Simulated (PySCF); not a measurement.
# What LDA and PBE0 cost for C2H8BN3O

C2H8BN3O (SMILES CC(=O)NB(N)N) has 15 atoms, and is taken here as neutral and with spin multiplicity 1. An NMR calculation at the PBE0/IGLO-II level (202 basis functions) took 19 s in PySCF, on 1 thread of an AMD EPYC 9R14 (Zen 4). Every run below took under a minute.

Neighbour distances include: C–O 1.22 Å, C–N 1.35 Å, C–C 1.52 Å, B–N 1.39 to 1.47 Å. NMR calculations, computed with PySCF 2.14.0 (with in-house routines). Settings: density fitting. Hardware for each run: 1 thread of an AMD EPYC 9R14 (Zen 4).

| Method | Basis | Mean C shielding (ppm) | Mean H shielding (ppm) | HOMO–LUMO gap (eV) | Wall time | Notes |
| --- | --- | --- | --- | --- | --- | --- |
| LDA | 6-311+G(2d,p) (237 functions) | 83.3 | 28.92 | 4.88 | 26 s |  |
| PBE0 | IGLO-II (202 functions) | 88.8 | 29.74 | 7.45 | 19 s | also field gradients |

No ratio is drawn from the two times, since the runs differ in settings.

Times are wall-clock times, each measured once on a shared host, where other jobs can slow it. The results hold for the settings shown, and need not be converged.
